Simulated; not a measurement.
What r²SCAN and HSE06 cost for CuBr

The system is a periodic cell of composition CuBr. A run at the HSE06 level (64 atoms, 1×1×1 k mesh) needed 84 s, on one NVIDIA H100 GPU and 4 threads of an AMD EPYC 7R13 (Zen 3). Every run below took under five minutes.

Cell: 64 atoms, space group F-43m, edges of 11.168 Å, angles of 90°, 21.77 Å³ per atom. Single points with forces, populations and analysis of states, computed with an electronic-structure code. Settings: a 1×1×1 k mesh; no spin polarisation. Each run used one NVIDIA H100 GPU and 4 threads of an AMD EPYC 7R13 (Zen 3).

Method  Basis        Gap (eV)  Wall time  Notes
r²SCAN  PAW, 500 eV  0.98      11 s
HSE06   PAW, 420 eV  2.26      84 s       also fields on a grid

No ratio is drawn from the two times, since the runs differ in settings.

The HSE06 run was launched with:
    dft run in.yaml --threads 4 --pin off --max-ram 42750MiB --runs-dir r --events-out ev --progress --plain --backend cuda --devices 0, --max-vram 37GiB

Each time is the wall time of a single run on a host shared with other jobs, which makes it rough. Other jobs may have used the GPU too. The program was a development build of December 2026, and later builds may differ in speed. Gaps are read on the k mesh, which can miss the band edges. The results hold for the settings shown, and need not be converged.
